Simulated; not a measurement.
# What PBE and PBE0 cost for Ge4H4O10

Ge4H4O10 has 18 atoms, and is taken here with a charge of +1 and with spin multiplicity 2. A run at the PBE0-D4/def2-SVP level (288 basis functions) needed 2.4 min, on 4 threads of an Intel Xeon at 2.5 GHz. Every run below took under five minutes.

Neighbour distances include: Ge–Ge 2.60 to 2.79 Å, Ge–O 1.64 to 2.19 Å, O–O 1.46 Å, Ge–H 1.53 Å. Single points, computed with an electronic-structure code. Settings: def2-SVP (288 functions); unrestricted; no search from other starts. Hardware for each run: 4 threads of an Intel Xeon at 2.5 GHz.

| Method | Energy (hartree) | Wall time | Notes |
| --- | --- | --- | --- |
| PBE-D4 | −9058.83968 | 81 s | started from an earlier run |
| PBE0-D4 | −9058.95296 | 2.4 min |  |

No ratio is drawn from the two times, since the runs differ in settings.

The PBE0-D4 run was launched with `dft run in.yaml --threads 4 --pin off --events-out ev --progress --plain --max-ram 6963MiB`.

Times are wall-clock times, each measured once on a host shared with other jobs, which makes it rough. The program was a development build of December 2026, and later builds may differ in speed. Results belong to these settings; their convergence is not shown here.
